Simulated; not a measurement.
# What HF and r²SCAN cost for C3H8FNSi

C3H8FNSi (SMILES F[SiH2]C1CCN1) has 14 atoms, and is taken here as neutral and with spin multiplicity 1. A run at the r²SCAN-D4/def2-SVP level (128 basis functions) needed 2.5 s, on 2 threads of an Intel Xeon at 2.7 GHz. Every run below took under ten seconds.

Neighbour distances include: Si–F 1.61 Å, Si–C 1.90 Å, C–N 1.46 to 1.48 Å, C–C 1.53 to 1.54 Å. Single points, computed with an electronic-structure code. Each one ran with 2 threads of an Intel Xeon at 2.7 GHz.
- r²SCAN-D4 (def2-SVP, 128 functions; no search from other starts): 2.5 s; energy −562.75497 hartree
- HF (STO-3G, 42 functions): 0.42 s; energy −554.25559 hartree

No cost ratio is given, since the runs differ in settings.

The r²SCAN-D4/def2-SVP run was launched with `dft run input.yaml --threads 2 --pin off --max-ram 4350MiB --events-out events.jsonl --progress --plain --runs-dir runs`.

Times are wall-clock times, each measured once on a host shared with other jobs, which makes it rough. The program was a development build of December 2026, and later builds may differ in speed. Unless noted, its times include a search for a lower state from other starts. Results belong to these settings; their convergence is not shown here.
